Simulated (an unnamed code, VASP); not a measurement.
# RbAlO2: r²SCAN and HSE06

The system is a crystal of composition RbAlO2. A run at the HSE06 level (8 atoms, 2×2×2 k mesh) needed 5.2 min in VASP, with 1 MPI rank on an Intel Xeon Platinum 8375C (Ice Lake).

Starting cell: 8 atoms, space group Fd-3m, edges of 5.733 Å, angles of 60°, 16.66 Å³ per atom. Relaxation of cell and atoms, computed with the unnamed code. Settings: plane waves to 500 eV with PAW; a 6×6×6 k mesh; no spin polarisation; r²SCAN. Result: relaxed volume 16.13 Å³/atom, gap 4.27 eV.

Another cell: 8 atoms, space group Fd-3m, edges of 5.568 Å, angles of 60°, 15.26 Å³ per atom. Single point with fields on a grid, run with VASP 6.6.1. Settings: plane waves to 520 eV with PAW (Al, O, Rb_sv); a 2×2×2 k mesh; no spin polarisation. HSE06 took 5.2 min with 1 MPI rank on an Intel Xeon Platinum 8375C (Ice Lake). Result: gap 5.43 eV, pressure 7.0 GPa.

The time of HSE06 includes a first step with PBE, which took 18 s.

Each step of the HSE06 run was launched with `mpirun -np 1 vasp_std > vasp.out`.

Times are wall-clock times, each measured once on a host shared with other jobs, which makes it rough. The unnamed code was a development build of December 2026. Gaps are read on the k mesh, which can miss the band edges. The results hold for the settings shown, and need not be converged.
